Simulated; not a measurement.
# The cost of calculations on CH5AlSSi

CH5AlSSi (SMILES C=[SiH][AlH][SH]) has 9 atoms, and is taken here as neutral and with spin multiplicity 1. A geometry optimisation at the BHLYP/cc-pVDZ level (93 basis functions) finished in 47 s, on 2 threads of an Arm Neoverse V2. Every run below took under five minutes.

Neighbour distances at the start include: Al–S 2.20 Å, Al–Si 2.40 Å, Si–C 1.77 Å, S–H 1.34 Å. Geometry optimisations, run with an electronic-structure code.
- BHLYP (cc-pVDZ, 93 functions): 47 s on 2 threads of an Arm Neoverse V2; energy −971.18425 hartree, dipole 1.41 D
- r²SCANh (6-31G, 58 functions; unrestricted): 3.3 min on 2 threads of an Arm Neoverse N1; energy −970.97711 hartree, dipole 1.64 D

No cost ratio is given, since the runs differ in hardware and settings.

The BHLYP/cc-pVDZ run was launched with `dft run input.yaml --threads 2 --pin off --max-ram 3072MiB --backend cpu --events-out ev --progress --plain --runs-dir out`.

Times are wall-clock times, each measured once on a shared host, where other jobs can slow it. The program was a development build of December 2026, and later builds may differ in speed. Unless noted, its times include a search for a lower state from other starts. The results hold for the settings shown, and need not be converged.
